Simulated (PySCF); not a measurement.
Timings for C4H9GaS: BHandHLYP and PBE0

C4H9GaS (SMILES C[S][GaH][CH]1CC1) has 15 atoms, and is taken here as neutral and with spin multiplicity 1. An NMR calculation at the PBE0/pcSseg-1 level (178 basis functions) finished in 72 s in PySCF, on 1 thread of an Intel Xeon at 2.7 GHz.

Neighbour distances include: Ga–S 2.24 Å, Ga–C 2.02 Å, C–S 1.83 Å, C–C 1.49 to 1.51 Å. NMR calculations, computed with PySCF 2.14.0 (with in-house routines). Settings: density fitting. Each one ran with 1 thread of an Intel Xeon at 2.7 GHz.

Method     Basis                     Mean C shielding (ppm)  Mean H shielding (ppm)  HOMO–LUMO gap (eV)  Wall time  Notes
BHandHLYP  6-311G** (196 functions)  183.0                   30.27                   7.89                46 s       continuum solvent, dimethylsulfoxide
PBE0       pcSseg-1 (178 functions)  177.4                   29.72                   5.91                72 s       also field gradients and fields on a grid

No ratio is drawn from the two times, since the runs differ in settings.

Times are wall-clock times, each measured once on a host shared with other jobs, which makes it rough. Results belong to these settings; their convergence is not shown here.
